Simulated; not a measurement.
# CH6AlNSi at 2 levels of theory: results, times and hardware

CH6AlNSi has 10 atoms, and is taken here as neutral and with spin multiplicity 3, which need not be its ground state. A run at the PBE0/def2-TZVPD level (214 basis functions) needed 69 s, on 2 threads of an Intel Xeon at 2.5 GHz (Skylake/Cascade Lake). Every run below took under five minutes.

Neighbour distances include: Al–Si 2.60 Å, Si–N 1.76 Å, Si–C 1.89 Å, Al–N 1.80 Å. Single point, computed with an electronic-structure code. Settings: def2-TZVPD (214 functions); unrestricted. PBE0 took 69 s on 2 threads of an Intel Xeon at 2.5 GHz (Skylake/Cascade Lake). Result: energy −627.96059 hartree.

Another geometry was used too. Neighbour distances include: Al–Si 2.62 Å, Si–N 1.76 Å, Si–C 1.93 Å, Al–N 1.81 Å. Single point, run with an electronic-structure code. Settings: def2-SVP (94 functions); unrestricted; no search from other starts. r²SCAN-D4 took 8.7 s on 2 threads of an Intel Xeon at 2.5 GHz (Skylake/Cascade Lake). Result: energy −627.91259 hartree.

The PBE0/def2-TZVPD run was launched with `dft run input.yaml --threads 2 --pin off --max-ram 4350MiB --events-out events.jsonl --progress --plain --runs-dir runs`.

Times are wall-clock times, each measured once on a shared host, where other jobs can slow it. The times of the program are those of a development build of December 2026. Unless noted, its times include a search for a lower state from other starts. The results hold for the settings shown, and need not be converged.
